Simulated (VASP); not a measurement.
What PBEsol and r²SCAN cost for Ga3Al5Sb8

The system is an interface cell of composition Ga3Al5Sb8. A run at the r²SCAN level (16 atoms, 4×4×1 k mesh) needed 15 min in VASP, with 1 MPI rank on an AMD EPYC (Zen 5).

Cell: 16 atoms, edges of 4.354, 4.354 and 24.460 Å, angles of 90°. Single points with forces and stress, computed with VASP 6.6.1. Settings: no spin polarisation. Each run used 1 MPI rank on an AMD EPYC (Zen 5).

Method  Basis                       k mesh  Gap (eV)  Largest force (eV/Å)  Wall time
PBEsol  PAW (Al, Ga_d, Sb), 400 eV  6×6×1   0.73      0.024                 5.1 min
r²SCAN  PAW (Al, Ga_d, Sb), 440 eV  4×4×1   1.09      0.016                 15 min

No ratio is drawn from the two times, since the runs differ in settings. The time of r²SCAN includes a first step with PBE, which took 3.1 min.

Each step of the r²SCAN run was launched with:
    mpirun -np 1 vasp_std > vasp.out

Each time is the wall time of a single run on a host shared with other jobs, which makes it rough. Gaps lie between the cell's highest filled and lowest empty level on the k mesh. The results hold for the settings shown, and need not be converged.
